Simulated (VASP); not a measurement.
# NaAt: results and run times by method

The system is a crystal of composition NaAt. A run at the r²SCAN level (2 atoms, 6×6×6 k mesh) took 39 s in VASP, with 1 MPI rank on an Intel Xeon 6975P-C (Granite Rapids). Every run below took under a minute.

Cell: 2 atoms, space group Fm-3m, edges of 4.708 Å, angles of 60°, 36.88 Å³ per atom. Single point with populations, computed with VASP 6.6.1. Settings: plane waves to 520 eV with PAW (At, Na_pv); a 6×6×6 k mesh; no spin polarisation. r²SCAN took 39 s with 1 MPI rank on an Intel Xeon 6975P-C (Granite Rapids). Result: gap 3.19 eV, pressure 0.0 GPa.

The time of r²SCAN includes a first step with PBE, which took 8.1 s.

Another cell: 2 atoms, space group Fm-3m, edges of 4.889 Å, angles of 60°, 41.33 Å³ per atom. Single point, computed with VASP 6.6.1. Settings: plane waves to 520 eV with PAW (At, Na_pv); a 6×6×6 k mesh; no spin polarisation. PBE took 12 s with 1 MPI rank on an Intel Xeon 6975P-C (Granite Rapids). Result: gap 2.34 eV, pressure −0.9 GPa.

Each step of the r²SCAN run was launched with `mpirun -np 1 vasp_std > vasp.out`.

Times are wall-clock times, each measured once on a host shared with other jobs, which makes it rough. Gaps are read on the k mesh, which can miss the band edges. The results hold for the settings shown, and need not be converged.
